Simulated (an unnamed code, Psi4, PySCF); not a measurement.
# CHNO: results and run times by method

CHNO (SMILES N#CO) has 4 atoms, and is taken here as neutral and with spin multiplicity 1. A run at the CCSD(T)/cc-pVTZ level (104 basis functions) needed 17 s in the unnamed code, on 1 thread of an Arm Neoverse V2.

Neighbour distances: C–O 1.29 Å, C–N 1.15 Å, O–H 0.97 Å. Single points, computed with the unnamed code.

| Method | Basis | Energy (hartree) | Correlation energy (hartree) | Wall time | Hardware | Notes |
| --- | --- | --- | --- | --- | --- | --- |
| BLYP | STO-3G (16 functions) | −166.30240 | – | 0.40 s | 1 thread, Intel Xeon 6975P-C (Granite Rapids) |  |
| PBE | STO-3G (16 functions) | −166.18297 | – | 0.52 s | 1 thread, Intel Xeon 6975P-C (Granite Rapids) |  |
| r²SCAN | STO-3G (16 functions) | −166.30462 | – | 0.87 s | 1 thread, Intel Xeon 6975P-C (Granite Rapids) |  |
| HF | STO-3G (16 functions) | −165.50641 | – | 0.08 s | 1 thread, Intel Xeon 6975P-C (Granite Rapids) |  |
| B3LYP | STO-3G (16 functions) | −166.35348 | – | 0.44 s | 1 thread, Intel Xeon 6975P-C (Granite Rapids) |  |
| HSE06 | STO-3G (16 functions) | −166.19450 | – | 0.52 s | 1 thread, Intel Xeon 6975P-C (Granite Rapids) |  |
| ωB97M-V | STO-3G (16 functions) | −166.36854 | – | 4.5 s | 1 thread, Intel Xeon 6975P-C (Granite Rapids) |  |
| B2PLYP | STO-3G (16 functions) | −166.14203 | – | 0.58 s | 1 thread, Intel Xeon 6975P-C (Granite Rapids) | 3 frozen orbitals |
| MP2 | STO-3G (16 functions) | −165.69003 | −0.18362 | 0.08 s | 1 thread, Intel Xeon 6975P-C (Granite Rapids) | 3 frozen orbitals |
| RPA@PBE | STO-3G (16 functions) | −165.78197 | −0.29403 | 0.66 s | 1 thread, Intel Xeon 6975P-C (Granite Rapids) | 3 frozen orbitals |
| CCSD(T) | STO-3G (16 functions) | −165.70731 | −0.20090 | 0.12 s | 1 thread, Intel Xeon 6975P-C (Granite Rapids) | 3 frozen orbitals |
| CCSD(T) | cc-pVTZ (104 functions) | −168.39428 | −0.60335 | 17 s | 1 thread, Arm Neoverse V2 | 3 frozen orbitals |
| CCSDT | STO-3G (16 functions) | −165.70759 | −0.20117 | 0.22 s | 1 thread, Intel Xeon 6975P-C (Granite Rapids) | 3 frozen orbitals |
| CCSDT(Q) | STO-3G (16 functions) | −165.70929 | −0.20288 | 0.20 s | 1 thread, Intel Xeon 6975P-C (Granite Rapids) | 3 frozen orbitals |
| CCSDTQ | STO-3G (16 functions) | −165.70931 | −0.20290 | 3.9 s | 1 thread, Intel Xeon 6975P-C (Granite Rapids) | 3 frozen orbitals |
| full CI | STO-3G (16 functions) | −165.70939 | – | 5.4 s | 1 thread, Intel Xeon 6975P-C (Granite Rapids) | 3 frozen orbitals |

With matching settings and hardware, full CI/STO-3G took about 1.2 times as long as ωB97M-V/STO-3G. No ratio to ωB97M-V/STO-3G is drawn for the other higher levels, because of different hardware or settings or a very short run. CCSDTQ/STO-3G lies 2.00 millihartree below CCSD(T)/STO-3G.

Neighbour distances at the start: C–O 1.29 Å, C–N 1.15 Å, O–H 0.96 Å. Geometry optimisations, run with the unnamed code.

| Method | Basis | Energy (hartree) | Correlation energy (hartree) | Dipole (D) | Wall time | Hardware | Notes |
| --- | --- | --- | --- | --- | --- | --- | --- |
| PBE-D4 | def2-TZVPP (107 functions) | −168.53056 | – | 3.97 | 7.6 s | 2 threads, Intel Xeon Platinum 8259CL (Cascade Lake) |  |
| r²SCAN-D4 | def2-TZVPP (107 functions) | −168.62281 | – | 4.07 | 9.3 s | 2 threads, Intel Xeon Platinum 8259CL (Cascade Lake) |  |
| B3LYP-D4 | def2-TZVPP (107 functions) | −168.71609 | – | 3.99 | 9.4 s | 2 threads, Intel Xeon Platinum 8259CL (Cascade Lake) |  |
| B2PLYP | def2-TZVPP (107 functions) | −168.59715 | – | – | 26 s | 2 threads, Intel Xeon Platinum 8259CL (Cascade Lake) | 3 frozen orbitals |
| MP2 | def2-TZVPP (107 functions) | −168.37292 | −0.57787 | – | 17 s | 2 threads, Arm Neoverse N1 | 3 frozen orbitals |
| CCSD(T) | cc-pV(T+d)Z | −168.39492 | −0.60654 | – | 34 s | 4 threads, Intel Xeon 6975P-C (Granite Rapids) | 3 frozen orbitals |

No ratio to PBE-D4/def2-TZVPP is drawn for the higher levels, because of different hardware or settings or possibly different numbers of steps.

Neighbour distances: C–O 1.29 Å, C–N 1.15 Å, O–H 0.97 Å. Single points, computed with Psi4 1.11. Settings: cc-pVTZ (104 functions). Each run used 1 thread of an Intel Xeon at 2.5 GHz (Skylake/Cascade Lake).

| Method | Energy (hartree) | Correlation energy (hartree) | HOMO–LUMO gap (eV) | Dipole (D) | Notes |
| --- | --- | --- | --- | --- | --- |
| BLYP | −168.67893 | – | 6.06 | 3.94 |  |
| r²SCAN | −168.61574 | – | 7.34 | 4.05 |  |
| HF | −167.79092 | – | 15.01 | 4.12 | also forces |
| PBE0 | −168.51469 | – | 8.73 | 3.99 |  |
| DSD-PBEP86 | −168.44089 | – | – | – | 3 frozen orbitals; density fitting for correlation |
| MP2 | −168.36654 | −0.57561 | – | – | 3 frozen orbitals |
| MP3 | −168.36210 | −0.57118 | – | – | 3 frozen orbitals |
| CCSD(T) | −168.39428 | −0.60335 | – | – | 3 frozen orbitals |

MP2 gives 95 % of the correlation energy of CCSD(T).

The geometry is the same as just above. Single points, computed with PySCF 2.14.0. Settings: STO-6G (16 functions). Each one ran with 1 thread of an Arm Neoverse V2.

| Method | Energy (hartree) | Correlation energy (hartree) | HOMO–LUMO gap (eV) | Dipole (D) | Notes |
| --- | --- | --- | --- | --- | --- |
| PBE | −167.80375 | – | 7.56 | 3.47 |  |
| r²SCAN | −167.92984 | – | 8.24 | 3.50 |  |
| B3LYP | −167.97660 | – | 9.91 | 3.39 |  |
| B2PLYP | −167.75980 | – | – | – | 3 frozen orbitals |
| MP2 | −167.29790 | −0.18563 | – | – | 3 frozen orbitals |
| CISD | −167.29664 | −0.18438 | – | – | 3 frozen orbitals |
| CCSD(T) | −167.31541 | −0.20315 | – | – | 3 frozen orbitals |
| CCSDTQ | −167.31747 | −0.20521 | – | – | 3 frozen orbitals |

CCSDTQ lies 2.06 millihartree below CCSD(T).

The CCSD(T)/cc-pVTZ (unnamed code) run was launched with `dft run run.yaml --threads 1 --pin off --max-ram 3480MiB --events-out events.jsonl --progress --plain --runs-dir runs`.

Times are wall-clock times, each measured once on a host shared with other jobs, which makes it rough. The times of the unnamed code are those of a development build of December 2026. Unless noted, its times include a search for a lower state from other starts. Results belong to these settings; their convergence is not shown here.
